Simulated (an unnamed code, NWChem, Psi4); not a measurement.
# What CCSD(T) cost for CH2BNO

CH2BNO (SMILES BN=C=O) has 6 atoms, and is taken here as neutral and with spin multiplicity 1. A run at the CCSD(T)/def2-QZVPP level (288 basis functions) needed 2.7 s in the unnamed code, on one NVIDIA H100 GPU and 2 threads of an AMD EPYC 7R13 (Zen 3).

Neighbour distances: C–O 1.16 Å, C–N 1.20 Å, B–N 1.40 Å, B–H 1.19 to 1.20 Å. Single points, computed with the unnamed code.

| Method | Basis | Energy (hartree) | Correlation energy (hartree) | HOMO–LUMO gap (eV) | Dipole (D) | Wall time | Hardware | Notes |
| --- | --- | --- | --- | --- | --- | --- | --- | --- |
| LDA | def2-TZVPP (152 functions) | −192.61609 | – | 3.95 | – | 0.76 s | 2 threads, AMD EPYC 7R13 (Zen 3) |  |
| BLYP-D4 | def2-TZVPP (152 functions) | −194.20215 | – | 4.18 | – | 1.2 s | 2 threads, AMD EPYC 7R13 (Zen 3) |  |
| B97M-V | def2-TZVPP (152 functions) | −194.21342 | – | 4.79 | – | 3.7 s | 2 threads, AMD EPYC 7R13 (Zen 3) |  |
| r²SCAN-D4 | def2-TZVPP (152 functions) | −194.12805 | – | 4.75 | 0.91 | 2.3 s | 2 threads, AMD EPYC 7R13 (Zen 3) | also forces |
| HF | pcseg-2 (148 functions) | −193.12615 | – | – | – | 3.8 s | 2 threads, AMD EPYC 7R13 (Zen 3) |  |
| HSE06-D4 | def2-TZVPP (152 functions) | −193.99732 | – | 5.67 | – | 1.3 s | 2 threads, AMD EPYC 7R13 (Zen 3) |  |
| LC-ωPBE | def2-TZVPP (152 functions) | −194.09138 | – | 11.40 | – | 1.4 s | 2 threads, AMD EPYC 7R13 (Zen 3) |  |
| PBE0-D4 | def2-TZVPP (152 functions) | −194.00720 | – | 6.45 | – | 1.3 s | 2 threads, AMD EPYC 7R13 (Zen 3) |  |
| PBE-QIDH | def2-TZVPP (152 functions) | −193.97066 | – | – | – | 2.5 s | 2 threads, AMD EPYC 7R13 (Zen 3) | 4 frozen orbitals |
| RPA@PBE | def2-TZVPP (152 functions) | −194.13514 | −1.04461 | – | – | 2.6 s | 2 threads, AMD EPYC 7R13 (Zen 3) | 4 frozen orbitals |
| CCSD(T) | def2-TZVPP (152 functions) | −193.84070 | −0.70337 | – | – | 15 s | 2 threads, AMD EPYC 7R13 (Zen 3) | 4 frozen orbitals |
| CCSD(T) | def2-QZVPP (288 functions) | −193.89270 | −0.74692 | – | – | 2.7 s | 1 × NVIDIA H100 + 2 threads, AMD EPYC 7R13 (Zen 3) | 4 frozen orbitals |

No ratio to LDA/def2-TZVPP is drawn for the higher levels, because of different hardware or settings or a very short run.

Neighbour distances: C–O 1.16 Å, C–N 1.20 Å, B–N 1.40 Å, B–H 1.19 to 1.20 Å. Single points, run with Psi4 1.11.

| Method | Basis | Energy (hartree) | Correlation energy (hartree) | HOMO–LUMO gap (eV) | Dipole (D) | Hardware | Notes |
| --- | --- | --- | --- | --- | --- | --- | --- |
| BP86 | cc-pVDZ (66 functions) | −194.16321 | – | 4.14 | 0.48 | 1 thread, Intel Xeon 6975P-C (Granite Rapids) | also forces |
| B3LYP5 | jun-cc-pVTZ (184 functions) | −194.13253 | – | 6.01 | 1.05 | 1 thread, Intel Xeon 6975P-C (Granite Rapids) | density fitting |
| MP2 | 6-31G* (60 functions) | −193.57615 | −0.51876 | – | – | 1 thread, Intel Xeon at 2.6 GHz (Ice Lake) | 4 frozen orbitals |
| MP3 | 6-31G** (70 functions) | −193.60095 | −0.54070 | – | – | 1 thread, Intel Xeon Platinum 8488C (Sapphire Rapids) | 4 frozen orbitals; density fitting for correlation; Cartesian functions |
| CCSD | cc-pVDZ (66 functions) | −193.62654 | −0.55452 | – | – | 1 thread, Intel Xeon 6975P-C (Granite Rapids) | 4 frozen orbitals; density fitting; density fitting for correlation |

No ratio to BP86/cc-pVDZ is drawn for the higher levels, since the runs differ in hardware or settings.

The geometry is the same as just above. Single points, run with NWChem 7.3.0.

| Method | Basis | Energy (hartree) | Correlation energy (hartree) | Hardware | Notes |
| --- | --- | --- | --- | --- | --- |
| PBE-D3(0) | jun-cc-pV(D+d)Z (82 functions) | −193.94434 | – | 1 thread, Intel Xeon 6975P-C (Granite Rapids) |  |
| TPSS | 3-21G | −193.11217 | – | 1 thread, Intel Xeon Platinum 8375C (Ice Lake) |  |
| CAM-B3LYP-D3(BJ) | 3-21G | −192.98289 | – | 1 thread, Intel Xeon Platinum 8375C (Ice Lake) |  |
| MP2 | jun-cc-pV(D+d)Z (82 functions) | −193.62031 | −0.54211 | 1 thread, Intel Xeon Platinum 8259CL (Cascade Lake) | 4 frozen orbitals |

No ratio to PBE-D3(0)/jun-cc-pV(D+d)Z is drawn for TPSS/3-21G, CAM-B3LYP-D3(BJ)/3-21G or MP2/jun-cc-pV(D+d)Z, since the runs differ in hardware and settings.

The CCSD(T)/def2-QZVPP run was launched with `dft run in.yaml --threads 2 --pin off --events-out ev --progress --plain --max-ram 22528MiB --backend cuda --devices 0, --max-vram 18GiB`.

Times are wall-clock times, each measured once on a host shared with other jobs, which makes it rough. Other jobs may have used the GPU too. The unnamed code was a development build of December 2026, and later builds may differ in speed. Unless noted, its times include a search for a lower state from other starts. The results hold for the settings shown, and need not be converged.
